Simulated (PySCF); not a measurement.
# C3H9NO2Si: results and run times by method

C3H9NO2Si (SMILES C[Si]1(N)OCCO1) has 16 atoms, and is taken here as neutral and with spin multiplicity 1. An NMR calculation at the PBE0 level (257 basis functions) needed 67 s in PySCF, on 1 thread of an Arm Neoverse N1. Every run below took under five minutes.

Neighbour distances include: Si–O 1.65 to 1.66 Å, Si–N 1.72 Å, Si–C 1.89 Å, C–O 1.39 to 1.40 Å. NMR calculations, run with PySCF 2.14.0 (with in-house routines). Settings: density fitting. Hardware for each run: 1 thread of an Arm Neoverse N1.
- HCTH407 (pcSseg-1, 171 functions): 45 s; mean C shielding 140.5 ppm, mean H shielding 29.64 ppm, HOMO–LUMO gap 6.00 eV
- OPBE (pcSseg-1, 171 functions): 47 s; mean C shielding 145.0 ppm, mean H shielding 29.62 ppm, HOMO–LUMO gap 6.26 eV
- PBE0 (Sadlej pVTZ, 257 functions): 67 s; mean C shielding 155.0 ppm, mean H shielding 29.88 ppm, HOMO–LUMO gap 7.12 eV

No ratio to HCTH407/pcSseg-1 is drawn for PBE0, since the runs differ in settings.

Times are wall-clock times, each measured once on a shared host, where other jobs can slow it. Results belong to these settings; their convergence is not shown here.
